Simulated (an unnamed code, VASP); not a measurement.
# Ta5C6: results and run times by method

The system is a slab of composition Ta5C6. A relaxation of the atoms at the r²SCAN level (11 atoms, 12×12×1 k mesh) finished in 2.6 min in the unnamed code, on 2 threads of an Intel Xeon Platinum 8259CL (Cascade Lake).

Starting cell: 11 atoms, edges of 3.155, 3.155 and 27.880 Å, angles of 90°, 90° and 120°. Relaxation of the atoms, run with the unnamed code. Further output: fields on a grid. Settings: plane waves to 500 eV with PAW; a 12×12×1 k mesh; no spin polarisation. r²SCAN took 2.6 min on 2 threads of an Intel Xeon Platinum 8259CL (Cascade Lake). Result: no gap.

Another structure of this composition: 11 atoms, edges of 3.149, 3.149 and 32.858 Å, angles of 90°, 90° and 120°. Single point with forces, stress and fields on a grid, run with VASP 6.6.1. Settings: plane waves to 520 eV with PAW (C, Ta_pv); a 9×9×1 k mesh; no spin polarisation; PBE. Result: no gap, largest force 3.757 eV/Å.

The forces show that the atoms are well away from equilibrium. A busy host probably lengthened the run of PBE.

The r²SCAN run was launched with `dft run input.yaml --threads 2 --pin off --max-ram 5120MiB --backend cpu --events-out ev --progress --plain --runs-dir out`.

Each time is the wall time of a single run on a host shared with other jobs, which makes it rough. The times of the unnamed code are those of a development build of December 2026. The results hold for the settings shown, and need not be converged.
